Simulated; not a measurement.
# How long does HSE06 take for In4Al4Sb4As4?

The system is an interface cell of composition In4Al4Sb4As4. A run at the HSE06 level (16 atoms, 4×3×1 k mesh) finished in 81 s, on one NVIDIA H100 GPU and 2 threads of an AMD EPYC 7R13 (Zen 3). Every run below took under five minutes.

Cell: 16 atoms, edges of 4.354, 6.157 and 17.197 Å, angles of 90°. Single point with forces, populations and analysis of states, run with an electronic-structure code. Settings: plane waves to 420 eV with PAW; a 4×3×1 k mesh; no spin polarisation. HSE06 took 81 s on one NVIDIA H100 GPU and 2 threads of an AMD EPYC 7R13 (Zen 3). Result: gap 1.03 eV, largest force 0.042 eV/Å.

Another structure of this composition, at the start: 16 atoms, edges of 4.354, 6.157 and 17.242 Å, angles of 90°. Relaxation of the atoms and part of the cell, run with an electronic-structure code. Further output: populations and fields on a grid. Settings: plane waves to 420 eV with PAW; a 6×4×2 k mesh; no spin polarisation. PBEsol took 1.9 min on one NVIDIA H100 GPU and 2 threads of an AMD EPYC 7R13 (Zen 3). Result: gap 0.27 eV.

The HSE06 run was launched with `dft run in.yaml --threads 2 --pin off --max-ram 30400MiB --runs-dir r --events-out ev --progress --plain --backend cuda --devices 0, --max-vram 18GiB`.

Times are wall-clock times, each measured once on a host shared with other jobs, which makes it rough. Other jobs may have used the GPU too. The times of the program are those of a development build of December 2026. Gaps lie between the cell's highest filled and lowest empty level on the k mesh. Results belong to these settings; their convergence is not shown here.
